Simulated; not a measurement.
# MgAu3: results and run times by method

The system is a crystal of composition MgAu3. A relaxation of cell and atoms at the r²SCAN level (4 atoms, 16×16×16 k mesh) took 4.9 min, on 1 thread of a virtual AMD Turin (Zen 5). Every run below took under ten minutes.

Starting cell: 4 atoms, space group I4/mmm, edges of 5.063 Å, angles of 132.5°, 132.5° and 69.5°, 17.33 Å³ per atom. Relaxations of cell and atoms, computed with an electronic-structure code. Settings: a 16×16×16 k mesh; no spin polarisation.

| Method | Basis | Relaxed volume (Å³/atom) | Gap (eV) | Wall time | Hardware | Notes |
| --- | --- | --- | --- | --- | --- | --- |
| PBE | PAW, 420 eV | 17.79 | none | 99 s | 1 thread, AMD EPYC 9B45 (Zen 5) | also fields on a grid |
| r²SCAN | PAW, 500 eV | 17.31 | none | 4.9 min | 1 thread, virtual AMD Turin (Zen 5) |  |

No cost ratio is given, since the runs differ in hardware and settings.

The r²SCAN run was launched with `dft run input.yaml --threads 1 --pin off --max-ram 3072MiB --backend cpu --events-out ev --progress --plain --runs-dir out`.

Each time is the wall time of a single run on a shared host, where other jobs can slow it. The program was a development build of December 2026, and later builds may differ in speed. The results hold for the settings shown, and need not be converged.
